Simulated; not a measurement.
# Timings for LiAlPO4F: PBE and r²SCAN

The system is a periodic cell of composition LiAlPO4F. A run at the r²SCAN level (16 atoms, 5×4×4 k mesh) finished in 68 s, on 1 thread of an Arm Neoverse V2. Every run below took under five minutes.

Cell: 16 atoms, space group P-1, edges of 5.128, 5.193 and 6.982 Å, angles of 107.5°, 108.2° and 98°, 10.18 Å³ per atom. Single points with forces, stress, populations and field gradients, computed with an electronic-structure code. Settings: a 5×4×4 k mesh; no spin polarisation. Each one ran with 1 thread of an Arm Neoverse V2.

| Method | Basis | Gap (eV) | Pressure (GPa) | Largest force (eV/Å) | Wall time | Notes |
| --- | --- | --- | --- | --- | --- | --- |
| PBE | PAW, 420 eV | 5.95 | 0.8 | 0.115 | 34 s |  |
| r²SCAN | PAW, 500 eV | 6.71 | −5.3 | 0.414 | 68 s | also fields on a grid |

No cost ratio is given, since the runs differ in settings.

The r²SCAN run was launched with `dft run input.yaml --threads 1 --pin off --max-ram 2560MiB --backend cpu --events-out ev --progress --plain --runs-dir out`.

Each time is the wall time of a single run on a host shared with other jobs, which makes it rough. The program was a development build of December 2026, and later builds may differ in speed. Gaps are read on the k mesh, which can miss the band edges. The results hold for the settings shown, and need not be converged.
